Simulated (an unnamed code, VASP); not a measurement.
# Tl3PS4: results and run times by method

The system is a crystal of composition Tl3PS4. A relaxation of cell and atoms at the r²SCAN+rVV10 level (8 atoms, 4×4×4 k mesh) took 26 s in the unnamed code, on 4 threads of an Arm Neoverse V1.

Starting cell: 8 atoms, space group I-43m, edges of 6.491 Å, angles of 109.5°, 26.32 Å³ per atom. Relaxation of cell and atoms, run with the unnamed code. Settings: plane waves to 500 eV with PAW; a 4×4×4 k mesh; no spin polarisation. r²SCAN+rVV10 took 26 s on 4 threads of an Arm Neoverse V1. Result: relaxed volume 26.80 Å³/atom, gap 2.02 eV.

The cell is the same as at the start above. Single point with forces, stress and fields on a grid, run with VASP 6.6.1. Settings: plane waves to 500 eV with PAW (P, S, Tl_d); a 4×4×4 k mesh; no spin polarisation; PBEsol. Result: gap 1.60 eV, pressure −0.1 GPa, largest force 0.030 eV/Å.

The r²SCAN+rVV10 run was launched with `dft run input.yaml --threads 4 --pin off --max-ram 4608MiB --backend cpu --events-out ev --progress --plain --runs-dir out`.

Times are wall-clock times, each measured once on a shared host, where other jobs can slow it. The unnamed code was a development build of December 2026, and later builds may differ in speed. Gaps are read on the k mesh, which can miss the band edges. Results belong to these settings; their convergence is not shown here.
